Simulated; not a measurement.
Ti2CrIr: results and run times by method

The system is a crystal of composition Ti2CrIr. A relaxation of cell and atoms at the r²SCAN level (4 atoms, 14×14×14 k mesh) finished in 2.9 min, on 1 thread of an Intel Xeon Platinum 8488C (Sapphire Rapids).

Starting cell: 4 atoms, space group Fm-3m, edges of 4.343 Å, angles of 60°, 14.48 Å³ per atom. Relaxations of cell and atoms, computed with an electronic-structure code. Further output: populations. Settings: a 14×14×14 k mesh; spin-polarised.

Method  Basis        Relaxed volume (Å³/atom)  Gap (eV)  Net moment (μB)  Wall time  Hardware
PBE     PAW, 420 eV  14.45                     none      0.71             2.2 min    1 thread, Arm Neoverse V1
r²SCAN  PAW, 500 eV  14.42                     none      0.84             2.9 min    1 thread, Intel Xeon Platinum 8488C (Sapphire Rapids)

No cost ratio is given, since the runs differ in hardware and settings.

The r²SCAN run was launched with:
    dft run input.yaml --threads 1 --pin off --max-ram 2560MiB --backend cpu --events-out ev --progress --plain --runs-dir out

Times are wall-clock times, each measured once on a host shared with other jobs, which makes it rough. The times of the program are those of a development build of December 2026. With spin, its times can include a search for a lower state. Some runs may not have reached the lowest state. The results hold for the settings shown, and need not be converged.
